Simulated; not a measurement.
# C3H12AsIn at 3 levels of theory: results, times and hardware

C3H12AsIn has 17 atoms, and is taken here with a charge of +1 and with spin multiplicity 2. A run at the PBE0-D4/def2-TZVP level (263 basis functions) took 67 s, on 4 threads of an Arm Neoverse V1. Every run below took under five minutes.

Neighbour distances: In–As 2.81 Å, C–As 1.96 Å, In–H 1.75 Å, C–H 1.11 Å. Single points, computed with an electronic-structure code. Settings: def2-TZVP (263 functions); unrestricted; no search from other starts; core potential. Each one ran with 4 threads of an Arm Neoverse V1.
- BLYP-D4 (started from an earlier run): 11 s; energy −2547.19138 hartree
- PBE-D4 (started from an earlier run): 9.5 s; energy −2546.74256 hartree
- PBE0-D4: 67 s; energy −2546.82381 hartree

No ratio to PBE-D4 is drawn for PBE0-D4, since the runs differ in settings.

The PBE0-D4 run was launched with `dft run in.yaml --threads 4 --pin off --events-out ev --progress --plain --max-ram 4787MiB`.

Each time is the wall time of a single run on a host shared with other jobs, which makes it rough. The times of the program are those of a development build of December 2026. The results hold for the settings shown, and need not be converged.
